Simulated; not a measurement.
# Timings for C6H6F2: r²SCAN, CCSD(T) and more

C6H6F2 (SMILES FC1=CCCC(F)=C1) has 14 atoms, and is taken here as neutral and with spin multiplicity 1. A run at the CCSD(T)/def2-SVP level (142 basis functions) took 2.4 min, on 2 threads of an AMD EPYC (Zen 3). Every run below took under five minutes.

Neighbour distances: C–F 1.34 Å, C–C 1.34 to 1.54 Å, C–H 1.09 to 1.11 Å. Single points, computed with an electronic-structure code. Hardware for each run: 2 threads of an AMD EPYC (Zen 3).
- MP2 (def2-TZVPP, 332 functions; 8 frozen orbitals): 43 s; energy −431.16032 hartree, correlation energy −1.45119 hartree
- CCSD(T) (def2-SVP, 142 functions; 8 frozen orbitals): 2.4 min; energy −430.45352 hartree, correlation energy −1.24787 hartree

No ratio is drawn from the two times, since the runs differ in settings.

Another geometry was used too. Neighbour distances: C–F 1.35 Å, C–C 1.33 to 1.53 Å, C–H 1.08 to 1.10 Å. Single point, run with an electronic-structure code. Settings: def2-SVP (142 functions); no search from other starts. r²SCAN-D4 took 7.5 s on 2 threads of an AMD EPYC (Zen 3). Result: energy −431.35169 hartree, HOMO–LUMO gap 3.80 eV.

The CCSD(T)/def2-SVP run was launched with `dft run input.yaml --threads 2 --pin off --max-ram 5220MiB --events-out events.jsonl --progress --plain --runs-dir runs`.

Each time is the wall time of a single run on a shared host, where other jobs can slow it. The program was a development build of December 2026, and later builds may differ in speed. Unless noted, its times include a search for a lower state from other starts. The results hold for the settings shown, and need not be converged.
